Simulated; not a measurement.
# What PBE and r²SCAN cost for Cu2SnF4

The system is a crystal of composition Cu2SnF4. A run at the r²SCAN level (7 atoms, 8×8×8 k mesh) finished in 27 s, on 1 thread of an Intel Xeon 6975P-C (Granite Rapids).

Starting cell: 7 atoms, space group I-42m, edges of 6.049 Å, angles of 129.4°, 129.4° and 74.4°, 18.42 Å³ per atom. Relaxation of cell and atoms, run with an electronic-structure code. Settings: plane waves to 420 eV with PAW; an 8×8×8 k mesh; no spin polarisation. PBE took 12 min on 1 thread of an Intel Xeon 6975P-C (Granite Rapids). Result: relaxed volume 14.71 Å³/atom, gap 0.64 eV.

Another cell: 7 atoms, space group I-42m, edges of 5.114 Å, angles of 109.3°, 109.3° and 109.8°, 14.71 Å³ per atom. Single point with forces and stress, run with an electronic-structure code. Settings: plane waves to 500 eV with PAW; an 8×8×8 k mesh; no spin polarisation. r²SCAN took 27 s on 1 thread of an Intel Xeon 6975P-C (Granite Rapids). Result: gap 0.88 eV, pressure −3.6 GPa, largest force 0.045 eV/Å.

The r²SCAN run was launched with `dft run input.yaml --threads 1 --pin off --max-ram 2560MiB --backend cpu --events-out ev --progress --plain --runs-dir out`.

Times are wall-clock times, each measured once on a host shared with other jobs, which makes it rough. The program was a development build of December 2026, and later builds may differ in speed. Gaps are read on the k mesh, which can miss the band edges. Results belong to these settings; their convergence is not shown here.
